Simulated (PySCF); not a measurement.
# How long does PBE0 take for C6H12O2?

C6H12O2 (SMILES CCC(C)(C)OC=O) has 20 atoms, and is taken here as neutral and with spin multiplicity 1. An NMR calculation at the PBE0/IGLO-II level (248 basis functions) took 42 s in PySCF, on 1 thread of an Arm Neoverse V2.

Neighbour distances: C–O 1.20 to 1.46 Å, C–C 1.53 to 1.54 Å, C–H 1.09 to 1.11 Å. NMR calculations, computed with PySCF 2.14.0 (with in-house routines). Settings: density fitting. Hardware for each run: 1 thread of an Arm Neoverse V2.
- PBE0 (IGLO-II, 248 functions; also fields on a grid): 42 s; mean C shielding 131.4 ppm, mean H shielding 30.10 ppm, HOMO–LUMO gap 8.18 eV
- X3LYP (6-31++G**, 216 functions; also field gradients): 33 s; mean C shielding 139.3 ppm, mean H shielding 29.88 ppm, HOMO–LUMO gap 7.52 eV

No ratio is drawn from the two times, since the runs differ in settings.

Times are wall-clock times, each measured once on a shared host, where other jobs can slow it. The results hold for the settings shown, and need not be converged.
